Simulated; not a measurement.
# Timings for C3H12Si2: r²SCAN, CCSD(T) and more

C3H12Si2 (SMILES [SiH3]CCC[SiH3]) has 17 atoms, and is taken here as neutral and with spin multiplicity 1. A run at the CCSD(T)/def2-SVP level (138 basis functions) finished in 20 s, on 2 threads of an Intel Xeon Platinum 8259CL (Cascade Lake). Every run below took under a minute.

Neighbour distances: Si–C 1.90 Å, C–C 1.54 Å, Si–H 1.49 Å, C–H 1.11 Å. Single points, run with an electronic-structure code. Hardware for each run: 2 threads of an Intel Xeon Platinum 8259CL (Cascade Lake).

| Method | Basis | Energy (hartree) | Correlation energy (hartree) | Wall time | Notes |
| --- | --- | --- | --- | --- | --- |
| MP2 | def2-TZVPP (345 functions) | −699.30685 | −0.78982 | 14 s | 13 frozen orbitals |
| CCSD(T) | def2-SVP (138 functions) | −698.93350 | −0.74913 | 20 s | 13 frozen orbitals |

No cost ratio is given, since the runs differ in settings.

Another geometry was used too. Neighbour distances: Si–C 1.90 Å, C–C 1.53 Å, Si–H 1.46 Å, C–H 1.09 Å. Single point, computed with an electronic-structure code. Settings: def2-SVP (138 functions); no search from other starts. r²SCAN-D4 took 2.8 s on 2 threads of an Intel Xeon Platinum 8259CL (Cascade Lake). Result: energy −700.11020 hartree, HOMO–LUMO gap 7.70 eV.

The CCSD(T)/def2-SVP run was launched with `dft run input.yaml --threads 2 --pin off --max-ram 5220MiB --events-out events.jsonl --progress --plain --runs-dir runs`.

Each time is the wall time of a single run on a shared host, where other jobs can slow it. The times of the program are those of a development build of December 2026. Unless noted, its times include a search for a lower state from other starts. The results hold for the settings shown, and need not be converged.
